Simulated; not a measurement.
# Timings for CH5NNaS: HF and r²SCAN

CH5NNaS (SMILES C=[S+][Na-][NH3+]) has 9 atoms, and is taken here with a charge of +1 and with spin multiplicity 1. A run at the r²SCAN-D4/def2-SVP level (86 basis functions) finished in 3.3 s, on 2 threads of an AMD EPYC (Zen 3). Every run below took under ten seconds.

Neighbour distances include: Na–S 2.89 Å, C–S 1.61 Å, Na–N 2.40 Å, N–H 1.02 Å. Single points, computed with an electronic-structure code. Hardware for each run: 2 threads of an AMD EPYC (Zen 3).

| Method | Basis | Energy (hartree) | Wall time | Notes |
| --- | --- | --- | --- | --- |
| r²SCAN-D4 | def2-SVP (86 functions) | −655.80129 | 3.3 s | no search from other starts |
| HF | STO-3G (33 functions) | −646.99732 | 0.75 s |  |

No cost ratio is given, since the runs differ in settings.

The r²SCAN-D4/def2-SVP run was launched with `dft run input.yaml --threads 2 --pin off --max-ram 4350MiB --events-out events.jsonl --progress --plain --runs-dir runs`.

Each time is the wall time of a single run on a host shared with other jobs, which makes it rough. The times of the program are those of a development build of December 2026. Unless noted, its times include a search for a lower state from other starts. The results hold for the settings shown, and need not be converged.
